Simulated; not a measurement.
How long does r²SCAN take for CsSO3?

The system is a crystal of composition CsSO3. A relaxation of cell and atoms at the r²SCAN level (5 atoms, 6×6×6 k mesh) took 7.5 min, on 1 thread of an Intel Xeon at 2.5 GHz (Skylake/Cascade Lake). Every run below took under ten minutes.

Starting cell: 5 atoms, space group R3m, edges of 5.038 Å, angles of 77.3°, 23.95 Å³ per atom. Relaxations of cell and atoms, run with an electronic-structure code. Settings: no spin polarisation.

Method  Basis        k mesh  Relaxed volume (Å³/atom)  Gap (eV)  Wall time  Hardware                                                Notes
PBE     PAW, 420 eV  6×6×6   22.85                     none      69 s       2 threads, AMD EPYC 7B13 (Zen 3)                        also fields on a grid
PBEsol  PAW, 420 eV  5×5×5   19.48                     none      90 s       2 threads, Intel Xeon Platinum 8259CL (Cascade Lake)
r²SCAN  PAW, 500 eV  6×6×6   19.55                     none      7.5 min    1 thread, Intel Xeon at 2.5 GHz (Skylake/Cascade Lake)

No ratio to PBE is drawn for r²SCAN, since the runs differ in hardware and settings.

The r²SCAN run was launched with:
    dft run input.yaml --threads 1 --pin off --max-ram 2560MiB --backend cpu --events-out ev --progress --plain --runs-dir out

Times are wall-clock times, each measured once on a host shared with other jobs, which makes it rough. The program was a development build of December 2026, and later builds may differ in speed. The results hold for the settings shown, and need not be converged.
